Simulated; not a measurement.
# C2HClF at 6 levels of theory: results, times and hardware

C2HClF has 5 atoms, and is taken here with a charge of +1 and with spin multiplicity 1. A run at the CCSD(T)/def2-TZVPP level (149 basis functions) finished in 20 s, on 2 threads of an Intel Xeon Platinum 8259CL (Cascade Lake). Every run below took under a minute.

Neighbour distances: C–Cl 1.66 Å, C–F 1.19 Å, C–H 1.11 Å. No bond of normal length joins CF and CHCl, which come within 2.32 Å. Single points, run with an electronic-structure code. Settings: def2-TZVPP (149 functions). Each one ran with 2 threads of an Intel Xeon Platinum 8259CL (Cascade Lake).

| Method | Energy (hartree) | Correlation energy (hartree) | HOMO–LUMO gap (eV) | Wall time | Notes |
| --- | --- | --- | --- | --- | --- |
| PBE-D4 | −635.97894 | – | – | 1.8 s |  |
| r²SCAN-D4 | −636.22926 | – | – | 2.4 s |  |
| B3LYP-D4 | −636.36598 | – | – | 1.9 s |  |
| PBE0-D4 | −636.00183 | – | 3.47 | 1.8 s |  |
| ωB97M-V | −636.27603 | – | – | 4.6 s |  |
| CCSD(T) | −635.54034 | −0.76526 | – | 20 s | 8 frozen orbitals |

At the same numerical settings on the same kind of machine, r²SCAN-D4 took about 1.3 times as long as PBE-D4, ωB97M-V about 2.5 times and CCSD(T) about 11 times.

The CCSD(T) run was launched with `dft run in.yaml --threads 2 --pin off --events-out ev --progress --plain --max-ram 4352MiB`.

Each time is the wall time of a single run on a shared host, where other jobs can slow it. The program was a development build of December 2026, and later builds may differ in speed. Unless noted, its times include a search for a lower state from other starts. Results belong to these settings; their convergence is not shown here.
